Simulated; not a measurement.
# Timings for C6O6W: PBE, r²SCAN and more

The system is C6O6W in a periodic box. A relaxation of the atoms at the r²SCAN-D4 level (13 atoms, 1×1×1 k mesh) finished in 41 s, on 8 threads of an Intel Xeon Platinum 8488C (Sapphire Rapids). Every run below took under a minute.

Starting cell: 13 atoms, edges of 15.000 Å, angles of 90°. Relaxations of the atoms, computed with an electronic-structure code. Further output: fields on a grid. Settings: a 1×1×1 k mesh; no spin polarisation.

| Method | Basis | Gap (eV) | Wall time | Hardware |
| --- | --- | --- | --- | --- |
| PBE | PAW, 420 eV | 3.51 | 16 s | 8 threads, Intel Xeon Platinum 8259CL (Cascade Lake) |
| PBEsol | PAW, 420 eV | 3.61 | 21 s | 8 threads, Arm Neoverse N1 |
| r²SCAN-D4 | PAW, 500 eV | 3.85 | 41 s | 8 threads, Intel Xeon Platinum 8488C (Sapphire Rapids) |

No ratio to PBE is drawn for r²SCAN-D4, since the runs differ in hardware and settings.

The r²SCAN-D4 run was launched with `dft run input.yaml --threads 8 --pin off --max-ram 24576MiB --backend cpu --events-out ev --progress --plain --runs-dir out`.

Times are wall-clock times, each measured once on a shared host, where other jobs can slow it. The program was a development build of December 2026, and later builds may differ in speed. Gaps lie between the cell's highest filled and lowest empty level on the k mesh. Results belong to these settings; their convergence is not shown here.
